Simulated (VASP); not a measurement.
# S at 3 levels of theory: results, times and hardware

The system is a crystal of composition S. A relaxation of cell and atoms at the r²SCAN level (2 atoms, 18×18×10 k mesh) needed 61 min in VASP, with 1 MPI rank on an AMD EPYC (Zen 5).

Starting cell: 2 atoms, space group P6_3/mmc, edges of 2.970, 2.970 and 4.850 Å, angles of 90°, 90° and 120°, 18.52 Å³ per atom. Relaxations of cell and atoms, run with VASP 6.6.1. Settings: no spin polarisation.
- PBE (plane waves to 500 eV with PAW (S); 18×18×10 mesh): 9.1 min with 1 MPI rank on an AMD EPYC (Zen 5); relaxed volume 17.03 Å³/atom, no gap
- PBEsol (plane waves to 600 eV with PAW (S); 16×16×9 mesh): 14 min with 1 MPI rank on an AMD EPYC 7R43 (Zen 3); relaxed volume 16.03 Å³/atom, no gap
- r²SCAN (plane waves to 550 eV with PAW (S); 18×18×10 mesh): 61 min with 1 MPI rank on an AMD EPYC (Zen 5); relaxed volume 16.89 Å³/atom, no gap

No ratio to PBE is drawn for r²SCAN, since the runs differ in settings. The time of r²SCAN includes a first relaxation with PBE, which took 7.9 min. A busy host probably lengthened the run of PBEsol.

Each step of the r²SCAN run was launched with `mpirun -np 1 vasp_std > vasp.out`.

Each time is the wall time of a single run on a host shared with other jobs, which makes it rough. Results belong to these settings; their convergence is not shown here.
